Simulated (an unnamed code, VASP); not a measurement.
# What PBEsol and HSE06 cost for BaTiO3

The system is a periodic cell of composition BaTiO3.

Cell: 40 atoms, space group Pm-3m, edges of 7.940 Å, angles of 90°, 12.52 Å³ per atom. Single points with forces, populations and analysis of states, computed with the unnamed code. Settings: a 1×1×1 shifted k mesh; no spin polarisation; symmetry off.

| Method | Basis | Gap (eV) | Hardware | Notes |
| --- | --- | --- | --- | --- |
| PBEsol | PAW, 420 eV | 2.53 | 2 threads, AMD EPYC 7R13 (Zen 3) | also stress |
| r²SCAN | PAW, 500 eV | 2.92 | 2 threads, AMD EPYC 7R13 (Zen 3) |  |
| HSE06 | PAW, 420 eV | 4.08 | 1 × NVIDIA H100 + 2 threads, AMD EPYC 7R13 (Zen 3) |  |

No ratio to PBEsol is drawn for r²SCAN or HSE06, since the runs differ in hardware or settings. The gap is 1.55 eV wider with HSE06 than with PBEsol.

The cell is the same as above. Single points, run with VASP 6.6.1. Settings: plane waves to 520 eV with PAW (Ba_sv, O, Ti_sv); a 1×1×1 k mesh; no spin polarisation.

| Method | Gap (eV) | Pressure (GPa) | Wall time | Hardware | Notes |
| --- | --- | --- | --- | --- | --- |
| PBEsol | 1.35 | 4.8 | 1.9 min | 1 MPI rank, AMD EPYC 7R43 (Zen 3) |  |
| r²SCAN | 1.79 | 8.2 | 14 min | 1 MPI rank, Intel Xeon Platinum 8259CL (Cascade Lake) |  |
| HSE06 | 2.87 | 4.9 | 33 min | 1 MPI rank, AMD EPYC 7R43 (Zen 3) | PRECFOCK = Fast |
| HSE06 | 2.87 | 4.9 | 3.0 min | 1 × NVIDIA H100 + 1 MPI rank, AMD EPYC 7R13 (Zen 3) | PRECFOCK = Fast; also fields on a grid |

No ratio to PBEsol is drawn for r²SCAN, HSE06 (CPU) or HSE06 (GPU), because of different hardware or settings or possibly different loads on the hosts. The gap is 1.52 eV wider with HSE06 (CPU) than with PBEsol. The times of r²SCAN, HSE06 (CPU) and HSE06 (GPU) include a first step with PBE, which took 2.3 min, 6.9 min and 32 s. A busy host probably lengthened the run of HSE06 (CPU).

The HSE06 (unnamed code) run was launched with `dft run in.yaml --threads 2 --pin off --max-ram 30400MiB --runs-dir r --events-out ev --progress --plain --backend cuda --devices 0, --max-vram 18GiB`.

Each time is the wall time of a single run on a host shared with other jobs, which makes it rough. Other jobs may have used the GPU too. Gaps are read on the k mesh, which can miss the band edges. The 1×1×1 mesh is coarse, and a denser one would cost more. Results belong to these settings; their convergence is not shown here.
